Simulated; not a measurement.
# Timings for C2H4N2O2: PBE, B3LYP and more

C2H4N2O2 (SMILES C#CN.O=NO) has 10 atoms, and is taken here as neutral and with spin multiplicity 1. A run at the B3LYP/cc-pVTZ level (236 basis functions) took 9.6 s, on 1 thread of an Intel Xeon at 2.7 GHz.

Neighbour distances include: N–O 1.18 to 1.39 Å, C–N 1.34 Å, C–C 1.20 Å, O–H 0.97 Å. No bond of normal length joins C2H3N and NHO2, which come within 3.06 Å. Single points, computed with an electronic-structure code. Settings: cc-pVTZ (236 functions). Hardware for each run: 1 thread of an Intel Xeon at 2.7 GHz.

| Method | Energy (hartree) | Wall time |
| --- | --- | --- |
| PBE | −338.15375 | 7.2 s |
| B3LYP | −338.52311 | 9.6 s |
| HSE06-D3(BJ)-ATM | −338.12530 | 9.0 s |
| r²SCAN50-D3(BJ) | −338.22148 | 11 s |

At the same numerical settings on the same kind of machine, HSE06-D3(BJ)-ATM took about 1.2 times as long as PBE.

The B3LYP run was launched with `dft run in.yaml --threads 1 --pin off --max-ram 2610MiB --events-out events.jsonl --progress --plain --runs-dir runs`.

Each time is the wall time of a single run on a shared host, where other jobs can slow it. The times of the program are those of a development build of December 2026. Unless noted, its times include a search for a lower state from other starts. The results hold for the settings shown, and need not be converged.
